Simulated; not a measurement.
# The cost of calculations on CH3AlGa

CH3AlGa (SMILES [CH-]1[AlH2-][Ga+]1) has 6 atoms, and is taken here with a charge of −1 and with spin multiplicity 1. A run at the r²SCAN-D4/def2-SVPD level (106 basis functions) needed 4.5 s, on 2 threads of an AMD EPYC (Zen 3). Every run below took under ten seconds.

Neighbour distances include: Ga–Al 2.70 Å, Ga–C 1.90 Å, Al–C 1.93 Å, Al–H 1.63 Å. Single points, run with an electronic-structure code. Hardware for each run: 2 threads of an AMD EPYC (Zen 3).

| Method | Basis | Energy (hartree) | Wall time | Notes |
| --- | --- | --- | --- | --- |
| r²SCAN-D4 | def2-SVPD (106 functions) | −2206.74400 | 4.5 s | no search from other starts |
| HF | STO-3G (35 functions) | −2178.76007 | 5.7 s |  |

No cost ratio is given, since the runs differ in settings.

The r²SCAN-D4/def2-SVPD run was launched with `dft run input.yaml --threads 2 --pin off --max-ram 4350MiB --events-out events.jsonl --progress --plain --runs-dir runs`.

Each time is the wall time of a single run on a host shared with other jobs, which makes it rough. The times of the program are those of a development build of December 2026. Unless noted, its times include a search for a lower state from other starts. The results hold for the settings shown, and need not be converged.
